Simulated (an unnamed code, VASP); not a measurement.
# Timings for SiC: PBE, G₀W₀@PBE and more

The system is a crystal of composition SiC. A run at the G₀W₀@PBE level (4 atoms, 6×6×6 k mesh) took 13 min in the unnamed code, on 2 threads of an Arm Neoverse V1.

Cell: 4 atoms, space group R-3m, edges of 5.611 Å, angles of 31.9°, 10.95 Å³ per atom. Single points, computed with the unnamed code. Settings: no spin polarisation.

| Method | Basis | k mesh | Gap (eV) | Pressure (GPa) | Largest force (eV/Å) | Correlation energy (eV/atom) | Wall time | Hardware | Notes |
| --- | --- | --- | --- | --- | --- | --- | --- | --- | --- |
| PBE | PAW, 420 eV | 6×6×6 | 0.49 | 2.6 | 0.236 | – | 0.88 s | 4 threads, Arm Neoverse N1 | also forces and stress |
| r²SCAN | PAW, 500 eV | 8×8×8 | 0.69 | 0.0 | 0.001 | – | 3.2 s | 2 threads, Arm Neoverse V1 | also forces and stress |
| HSE06 | PAW, 420 eV | 6×6×6 | 1.26 | −1.7 | 0.222 | – | 65 s | 2 threads, Arm Neoverse V2 | also forces, stress, bands on a path and fields on a grid |
| PBE0 | PAW, 420 eV | 6×6×6 | 1.97 | −1.8 | 0.221 | – | 61 s | 2 threads, Arm Neoverse V2 | also forces, stress and bands on a path |
| RPA@PBE | norm-conserving potentials, 1116 eV | 4×4×4 | – | – | – | −6.753 | 3.1 min | 1 × NVIDIA H100 + 2 threads, AMD EPYC 7R13 (Zen 3) | response to 218 eV, extrapolated |
| G₀W₀@HSE06 | PAW, 420 eV | 6×6×6 | 1.46 | – | – | – | 6.4 min | 2 threads, Arm Neoverse V1 | 164 empty bands; screening to 140 eV; contour deformation |
| G₀W₀@LDA | PAW, 420 eV | 6×6×6 | 1.13 | – | – | – | 4.0 min | 2 threads, Arm Neoverse V1 | 164 empty bands; screening to 140 eV; contour deformation |
| G₀W₀@PBE | PAW, 420 eV | 6×6×6 | 1.22 | – | – | – | 13 min | 2 threads, Arm Neoverse V1 | 302 empty bands; screening to 210 eV; contour deformation |

No ratio to PBE is drawn for the higher levels, since the runs differ in hardware and settings. The gap is 0.77 eV wider with HSE06 than with PBE. The 1.46 eV of G₀W₀@HSE06 is a quasiparticle gap; its starting point has 1.26 eV.

The cell is the same as above. Single points, run with VASP 6.6.1. Settings: no spin polarisation.

| Method | Basis | k mesh | Gap (eV) | Pressure (GPa) | Largest force (eV/Å) | Hardware | Notes |
| --- | --- | --- | --- | --- | --- | --- | --- |
| PBE | PAW (C, Si), 520 eV | 8×8×8 | 0.49 | 2.5 | 0.229 | 1 MPI rank, Intel Xeon 6975P-C (Granite Rapids) | also forces and stress |
| r²SCAN | PAW (C, Si), 520 eV | 8×8×8 | 0.70 | −0.2 | 0.036 | 1 MPI rank, Intel Xeon 6975P-C (Granite Rapids) | also forces and stress |
| HSE06 | PAW (C, Si), 520 eV | 4×4×4 | 1.27 | −1.8 | 0.153 | 1 MPI rank, AMD EPYC 7R43 (Zen 3) | also forces and stress |
| G₀W₀@PBE | PAW (C_GW, Si_GW), 500 eV | 6×6×6 | 1.06 | – | – | 1 MPI rank, Intel Xeon 6975P-C (Granite Rapids) | 138 bands; screening to 120 eV; PRECFOCK = Fast |

From PBE to r²SCAN the gap goes from 0.49 to 0.70 eV. The 1.06 eV of G₀W₀@PBE is a quasiparticle gap; its starting point has 0.49 eV.

Starting cell: 4 atoms, space group R-3m, edges of 3.181, 3.181 and 6.363 Å, angles of 60°, 11.38 Å³ per atom. Relaxations of cell and atoms, run with the unnamed code. Settings: a 9×9×8 k mesh; no spin polarisation.

| Method | Basis | Relaxed volume (Å³/atom) | Gap (eV) | Wall time | Hardware |
| --- | --- | --- | --- | --- | --- |
| PBE | PAW (an earlier set), 420 eV | 10.04 | none | 75 s | 2 threads, Intel Xeon Platinum 8488C (Sapphire Rapids) |
| r²SCAN | PAW (an earlier set), 500 eV | 9.93 | none | 2.4 min | 2 threads, AMD EPYC 7R43 (Zen 3) |

No ratio is drawn from the two times, since the runs differ in hardware and settings.

The G₀W₀@PBE (unnamed code) run was launched with `dft run input.yaml --threads 2 --pin off --max-ram 3686MiB --backend cpu --events-out ev --progress --plain --runs-dir out`.

Times are wall-clock times, each measured once on a host shared with other jobs, which makes it rough. Other jobs may have used the GPU too. The times of the unnamed code are those of a development build of December 2026. Gaps are read on the k mesh, which can miss the band edges. The results hold for the settings shown, and need not be converged.
